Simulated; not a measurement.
C3H5BrFLi: results and run times by method

C3H5BrFLi has 11 atoms, and is taken here as neutral and with spin multiplicity 1. A run at the r²SCAN-D4/def2-SVP level (122 basis functions) finished in 3.3 s, on 2 threads of an Arm Neoverse V1. Every run below took under ten seconds.

Neighbour distances include: C–Br 1.89 Å, Li–Br 2.53 Å, C–C 1.32 to 1.49 Å, Li–F 1.53 Å. Single points, run with an electronic-structure code. Each run used 2 threads of an Arm Neoverse V1.

Method     Basis                     Energy (hartree)  Wall time  Notes
r²SCAN-D4  def2-SVP (122 functions)  −2798.27702       3.3 s      no search from other starts
HF         STO-3G (48 functions)     −2765.17679       0.46 s

No cost ratio is given, since the runs differ in settings.

The r²SCAN-D4/def2-SVP run was launched with:
    dft run input.yaml --threads 2 --pin off --max-ram 4350MiB --events-out events.jsonl --progress --plain --runs-dir runs

Times are wall-clock times, each measured once on a host shared with other jobs, which makes it rough. The program was a development build of December 2026, and later builds may differ in speed. Unless noted, its times include a search for a lower state from other starts. The results hold for the settings shown, and need not be converged.
